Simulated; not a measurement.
# Timings for C2H8GeO: HF and r²SCAN

C2H8GeO (SMILES C[OH+][GeH][CH3]) has 12 atoms, and is taken here with a charge of +1 and with spin multiplicity 2. A run at the r²SCAN-D4/def2-SVP level (114 basis functions) finished in 4.2 s, on 2 threads of an Arm Neoverse V1.

Neighbour distances include: Ge–O 2.16 Å, Ge–C 2.04 Å, C–O 1.44 Å, Ge–H 1.62 Å. Single points, run with an electronic-structure code. Settings: unrestricted. Each one ran with 2 threads of an Arm Neoverse V1.

| Method | Basis | Energy (hartree) | Wall time | Notes |
| --- | --- | --- | --- | --- |
| r²SCAN-D4 | def2-SVP (114 functions) | −2232.47381 | 4.2 s | no search from other starts |
| HF | STO-3G (41 functions) | −2204.87247 | 0.28 s |  |

No ratio is drawn from the two times, since the runs differ in settings.

The r²SCAN-D4/def2-SVP run was launched with `dft run input.yaml --threads 2 --pin off --max-ram 4350MiB --events-out events.jsonl --progress --plain --runs-dir runs`.

Times are wall-clock times, each measured once on a host shared with other jobs, which makes it rough. The times of the program are those of a development build of December 2026. Unless noted, its times include a search for a lower state from other starts. The results hold for the settings shown, and need not be converged.
